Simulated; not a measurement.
# How long does RPA@PBE take for Sn6Bi?

Sn6Bi has 7 atoms, and is taken here with a charge of −1 and with spin multiplicity 1. A run at the RPA@PBE/def2-SVPD level (224 basis functions) needed 25 s, on 4 threads of an Arm Neoverse V2, building on an earlier run.

Neighbour distances: Sn–Bi 3.16 Å, Sn–Sn 2.94 to 3.19 Å. Single points, computed with an electronic-structure code. Settings: no search from other starts; core potential; started from an earlier run. Each one ran with 4 threads of an Arm Neoverse V2.
- PBE-D4 (def2-SVP, 182 functions; also forces): 5.0 s; energy −1500.88585 hartree, HOMO–LUMO gap 1.66 eV
- r²SCAN-D4 (def2-SVP, 182 functions): 10 s; energy −1501.41132 hartree, HOMO–LUMO gap 1.91 eV
- PBE0-D4 (def2-SVP, 182 functions): 11 s; energy −1500.89183 hartree, HOMO–LUMO gap 2.85 eV
- MP2 (def2-SVPD, 224 functions; 28 frozen orbitals): 14 s; energy −1494.75738 hartree, correlation energy −0.82526 hartree
- RPA@PBE (def2-SVPD, 224 functions; 28 frozen orbitals): 25 s; energy −1495.05466 hartree, correlation energy −1.21304 hartree

No ratio to PBE-D4/def2-SVP is drawn for the higher levels, since the runs differ in settings.

The RPA@PBE/def2-SVPD run was launched with `dft run in.yaml --threads 4 --pin off --events-out ev --progress --plain --max-ram 4787MiB`.

Each time is the wall time of a single run on a shared host, where other jobs can slow it. The times of the program are those of a development build of December 2026. Results belong to these settings; their convergence is not shown here.
